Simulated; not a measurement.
The cost of calculations on C4H5FOS2

C4H5FOS2 (SMILES O=C1CSSCC1F) has 13 atoms, and is taken here as neutral and with spin multiplicity 1. A run at the r²SCAN-D4/def2-SVP level (145 basis functions) finished in 2.4 s, on 4 threads of an Arm Neoverse V1.

Neighbour distances include: S–S 2.03 Å, C–S 1.83 Å, C–F 1.37 Å, C–O 1.20 Å. Single points, run with an electronic-structure code. Each run used 4 threads of an Arm Neoverse V1.

Method     Basis                     Energy (hartree)  Wall time  Notes
r²SCAN-D4  def2-SVP (145 functions)  −1126.15095       2.4 s      no search from other starts
HF         STO-3G (53 functions)     −1110.76062       0.24 s

No ratio is drawn from the two times, since the runs differ in settings.

The r²SCAN-D4/def2-SVP run was launched with:
    dft run input.yaml --threads 4 --pin off --max-ram 7830MiB --events-out events.jsonl --progress --plain --runs-dir runs

Each time is the wall time of a single run on a shared host, where other jobs can slow it. The program was a development build of December 2026, and later builds may differ in speed. Unless noted, its times include a search for a lower state from other starts. Results belong to these settings; their convergence is not shown here.
